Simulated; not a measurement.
How long does r²SCAN take for Ge2Si2H?

Ge2Si2H (SMILES [Ge]1=[Si]2[GeH][Si]=12) has 5 atoms, and is taken here as neutral and with spin multiplicity 2. A run at the r²SCAN-D4/def2-SVP level (105 basis functions) needed 2.8 s, on 2 threads of an Intel Xeon 6975P-C (Granite Rapids). Every run below took under ten seconds.

Neighbour distances: Ge–Si 2.38 to 2.48 Å, Si–Si 2.53 Å, Ge–H 1.78 Å. Single points, computed with an electronic-structure code. Settings: unrestricted. Each run used 2 threads of an Intel Xeon 6975P-C (Granite Rapids).

Method     Basis                     Energy (hartree)  Wall time  Notes
r²SCAN-D4  def2-SVP (105 functions)  −4732.76439       2.8 s      no search from other starts
HF         STO-3G (55 functions)     −4675.10258       2.0 s

No ratio is drawn from the two times, since the runs differ in settings.

The r²SCAN-D4/def2-SVP run was launched with:
    dft run input.yaml --threads 2 --pin off --max-ram 4350MiB --events-out events.jsonl --progress --plain --runs-dir runs

Each time is the wall time of a single run on a shared host, where other jobs can slow it. The program was a development build of December 2026, and later builds may differ in speed. Unless noted, its times include a search for a lower state from other starts. The results hold for the settings shown, and need not be converged.
